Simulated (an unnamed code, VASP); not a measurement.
# How long does r²SCAN take for Bi5O2?

The system is a crystal of composition Bi5O2. A run at the r²SCAN level (7 atoms, 8×8×8 k mesh) needed 58 s in the unnamed code, on 1 thread of an Intel Xeon Platinum 8488C (Sapphire Rapids).

Starting cell: 7 atoms, space group I4/m, edges of 6.298 Å, angles of 105.4°, 105.4° and 118°, 27.01 Å³ per atom. Relaxation of cell and atoms, run with VASP 6.6.1. Settings: plane waves to 600 eV with PAW (Bi_d, O); a 3×3×3 k mesh; no spin polarisation; PBE. Result: relaxed volume 24.96 Å³/atom, no gap.

Another cell: 7 atoms, space group I4/m, edges of 6.257 Å, angles of 101.9°, 101.9° and 126.1°, 25.21 Å³ per atom. Single point with forces and stress, run with the unnamed code. Settings: plane waves to 500 eV with PAW; an 8×8×8 k mesh; no spin polarisation. r²SCAN took 58 s on 1 thread of an Intel Xeon Platinum 8488C (Sapphire Rapids). Result: no gap, pressure −1.8 GPa, largest force 0.203 eV/Å.

The r²SCAN run was launched with `dft run input.yaml --threads 1 --pin off --max-ram 2560MiB --backend cpu --events-out ev --progress --plain --runs-dir out`.

Times are wall-clock times, each measured once on a host shared with other jobs, which makes it rough. The times of the unnamed code are those of a development build of December 2026. The results hold for the settings shown, and need not be converged.
